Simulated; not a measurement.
# What PBE and CCSD(T) cost for GeNH5

GeNH5 has 7 atoms, and is taken here as neutral and with spin multiplicity 1. A run at the CCSD(T)/def2-TZVPP level (149 basis functions) took 21 s, on 2 threads of an Arm Neoverse V1. Every run below took under a minute.

Neighbour distances: Ge–N 1.82 Å, Ge–H 1.60 Å, N–H 1.01 Å, H–H 0.75 Å. No bond of normal length joins GeNH3 and H2, which come within 2.76 Å. Single points, run with an electronic-structure code. Hardware for each run: 2 threads of an Arm Neoverse V1.

| Method | Basis | Energy (hartree) | Correlation energy (hartree) | HOMO–LUMO gap (eV) | Wall time | Notes |
| --- | --- | --- | --- | --- | --- | --- |
| BLYP-D4 | def2-TZVPP (149 functions) | −2134.79656 | – | – | 1.2 s |  |
| PBE-D4 | def2-TZVPP (149 functions) | −2134.36334 | – | – | 1.2 s |  |
| B97M-V | def2-TZVPP (149 functions) | −2134.34873 | – | – | 6.5 s |  |
| r²SCAN-D4 | def2-TZVPP (149 functions) | −2134.70453 | – | – | 2.5 s |  |
| B3LYP-D4 | def2-TZVPP (149 functions) | −2134.81445 | – | – | 1.6 s |  |
| PBE0-D4 | def2-TZVPP (149 functions) | −2134.41833 | – | 5.06 | 1.5 s |  |
| ωB97M-V | def2-TZVPP (149 functions) | −2134.59732 | – | – | 5.5 s |  |
| B2PLYP | def2-TZVPP (149 functions) | −2134.33375 | – | – | 2.8 s | 10 frozen orbitals |
| MP2 | def2-QZVPP (296 functions) | −2133.52765 | −0.77080 | – | 10 s | 10 frozen orbitals |
| RPA@PBE | def2-TZVPP (149 functions) | −2133.47848 | −0.80659 | – | 3.2 s | 10 frozen orbitals |
| CCSD(T) | def2-TZVPP (149 functions) | −2133.24078 | −0.52964 | – | 21 s | 10 frozen orbitals |

On like hardware and at like settings, B2PLYP/def2-TZVPP took about 2.2 times as long as PBE-D4/def2-TZVPP, RPA@PBE/def2-TZVPP about 2.5 times and CCSD(T)/def2-TZVPP about 17 times. No ratio to PBE-D4/def2-TZVPP is drawn for MP2/def2-QZVPP, since the runs differ in settings.

The CCSD(T)/def2-TZVPP run was launched with `dft run in.yaml --threads 2 --pin off --events-out ev --progress --plain --max-ram 4352MiB`.

Each time is the wall time of a single run on a shared host, where other jobs can slow it. The program was a development build of December 2026, and later builds may differ in speed. Unless noted, its times include a search for a lower state from other starts. Results belong to these settings; their convergence is not shown here.
